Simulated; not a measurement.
# Timings for LaSi22O48: PBE, HSE06 and more

The system is a supercell of composition LaSi22O48 with a charge of −4 per cell. A run at the HSE06 level (71 atoms, 1×1×1 k mesh) finished in 97 s, on 8 threads of an Intel Xeon Platinum 8488C (Sapphire Rapids).

Cell: 71 atoms, edges of 10.042, 10.042 and 11.019 Å, angles of 90°, 90° and 120°, 13.55 Å³ per atom. Single points with forces, computed with an electronic-structure code. Settings: spin-polarised; total moment held. Hardware for each run: 8 threads of an Intel Xeon Platinum 8488C (Sapphire Rapids).

| Method | Basis | k mesh | Gap (eV) | Largest force (eV/Å) | Net moment (μB) | Wall time |
| --- | --- | --- | --- | --- | --- | --- |
| PBE | PAW (an earlier set), 420 eV | 1×1×1 shifted | 1.41 | 0.038 | 1.00 | 28 s |
| r²SCAN | PAW (an earlier set), 500 eV | 1×1×1 | 2.06 | 0.604 | 1.00 | 24 s |
| HSE06 | PAW (an earlier set), 420 eV | 1×1×1 | 3.34 | 0.808 | 1.00 | 97 s |

No ratio to PBE is drawn for r²SCAN or HSE06, since the runs differ in settings.

The HSE06 run was launched with `dft run input.yaml --threads 8 --pin off --max-ram 19783MiB --backend cpu --events-out ev --progress --plain --runs-dir out`.

Times are wall-clock times, each measured once on a shared host, where other jobs can slow it. The program was a development build of December 2026, and later builds may differ in speed. With spin, its times can include a search for a lower state. Gaps lie between the cell's highest filled and lowest empty level on the k mesh. The 1×1×1 mesh is coarse, and a denser one would cost more. Results belong to these settings; their convergence is not shown here.
